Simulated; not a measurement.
# How long does CCSD(T) take for H2I?

H2I has 3 atoms, and is taken here with a charge of +1 and with spin multiplicity 1. A run at the CCSD(T)/def2-QZVPP level (142 basis functions) finished in 4.6 s, on 1 thread of an Arm Neoverse V2.

Neighbour distances: I–H 1.63 Å. The geometry need not be a minimum. Single points, computed with an electronic-structure code. Settings: core potential.

| Method | Basis | Energy (hartree) | Correlation energy (hartree) | HOMO–LUMO gap (eV) | Wall time | Hardware | Notes |
| --- | --- | --- | --- | --- | --- | --- | --- |
| PBE | def2-SVP (36 functions) | −298.52362 | – | 5.08 | 0.57 s | 1 thread, Arm Neoverse N1 |  |
| r²SCAN | def2-SVP (36 functions) | −298.65047 | – | – | 1.5 s | 1 thread, Arm Neoverse N1 |  |
| HF | def2-SVP (36 functions) | −297.46605 | – | – | 0.51 s | 1 thread, Arm Neoverse N1 | unrestricted |
| B3LYP | def2-SVP (36 functions) | −298.63511 | – | – | 0.93 s | 1 thread, Arm Neoverse N1 |  |
| PBE0 | def2-SVP (36 functions) | −298.54826 | – | 7.25 | 0.90 s | 1 thread, Arm Neoverse N1 |  |
| ωB97M-V | def2-SVP (36 functions) | −298.50672 | – | 11.57 | 3.6 s | 1 thread, Arm Neoverse N1 |  |
| B2PLYP | def2-SVP (36 functions) | −298.24584 | – | – | 1.3 s | 1 thread, Arm Neoverse N1 | 9 frozen orbitals |
| RPA@PBE | def2-SVP (36 functions) | −297.66788 | −0.21203 | – | 1.2 s | 1 thread, Arm Neoverse N1 | 9 frozen orbitals |
| MRCISD+Q(2,2) | def2-SVP (36 functions) | −297.60456 | – | – | 1.7 s | 1 thread, Arm Neoverse N1 | frozen core |
| SC-NEVPT2(2,2) | def2-SVP (36 functions) | −297.58265 | – | – | 1.5 s | 1 thread, Arm Neoverse N1 | frozen core |
| CCSD(T) | def2-SVP (36 functions) | −297.60347 | −0.13742 | – | 0.63 s | 1 thread, Arm Neoverse N1 | 9 frozen orbitals |
| CCSD(T) | def2-QZVPP (142 functions) | −297.68319 | −0.19993 | – | 4.6 s | 1 thread, Arm Neoverse V2 | 9 frozen orbitals |
| BCCD(T) | def2-SVP (36 functions) | −297.60346 | −0.13741 | – | 0.72 s | 1 thread, Arm Neoverse N1 | 9 frozen orbitals |
| CCSDT(Q) | def2-SVP (36 functions) | −297.60401 | −0.13796 | – | 2.1 s | 1 thread, Arm Neoverse N1 | 9 frozen orbitals |
| CCSDTQ | def2-SVP (36 functions) | −297.60403 | −0.13798 | – | 32 s | 1 thread, Arm Neoverse N1 | 9 frozen orbitals |
| full CI | def2-SVP (36 functions) | −297.60404 | – | – | 9.0 s | 1 × NVIDIA H100 + 2 threads, AMD EPYC 7R13 (Zen 3) | 9 frozen orbitals |

With matching settings and hardware, RPA@PBE/def2-SVP took about 0.78 times as long as r²SCAN/def2-SVP, SC-NEVPT2(2,2)/def2-SVP about as long and CCSDTQ/def2-SVP about 21 times. A ratio under one can come from fewer iterations or a quieter host. No ratio to r²SCAN/def2-SVP is drawn for some of the others, because of different hardware or settings or a very short run. CCSDTQ/def2-SVP lies 0.56 millihartree below CCSD(T)/def2-SVP. A busy host probably lengthened the run of full CI/def2-SVP.

The CCSD(T)/def2-QZVPP run was launched with `dft run in.yaml --threads 1 --pin off --events-out ev --progress --plain --max-ram 2393MiB`.

Times are wall-clock times, each measured once on a host shared with other jobs, which makes it rough. Other jobs may have used the GPU too. The program was a development build of December 2026, and later builds may differ in speed. Unless noted, its times include a search for a lower state from other starts. Results belong to these settings; their convergence is not shown here.
